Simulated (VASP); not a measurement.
# Ba5Sr3Ti8O24: results and run times by method

The system is a periodic cell of composition Ba5Sr3Ti8O24. A run at the r²SCAN level (40 atoms, 1×1×1 shifted k mesh) took 33 min in VASP, with 1 MPI rank on an AMD EPYC 7R13 (Zen 3).

Cell: 40 atoms, space group Cm, edges of 7.905 Å, angles of 90°, 12.35 Å³ per atom. Single points with forces and stress, computed with VASP 6.6.1. Settings: plane waves to 520 eV with PAW (Ba_sv, O, Sr_sv, Ti_sv); a 1×1×1 shifted k mesh; no spin polarisation; symmetry off. Each one ran with 1 MPI rank on an AMD EPYC 7R13 (Zen 3).
- PBEsol: 14 min; gap 2.67 eV, pressure 1.6 GPa, largest force 0.180 eV/Å
- r²SCAN: 33 min; gap 3.11 eV, pressure 4.8 GPa, largest force 0.287 eV/Å

At the same numerical settings on the same kind of machine, r²SCAN took about 2.3 times as long as PBEsol. The gap is 0.44 eV wider with r²SCAN than with PBEsol. The time of r²SCAN includes a first step with PBE, which took 12 min.

Each step of the r²SCAN run was launched with `mpirun -np 1 vasp_std > vasp.out`.

Each time is the wall time of a single run on a shared host, where other jobs can slow it. Gaps are read on the k mesh, which can miss the band edges. The 1×1×1 mesh is coarse, and a denser one would cost more. The results hold for the settings shown, and need not be converged.
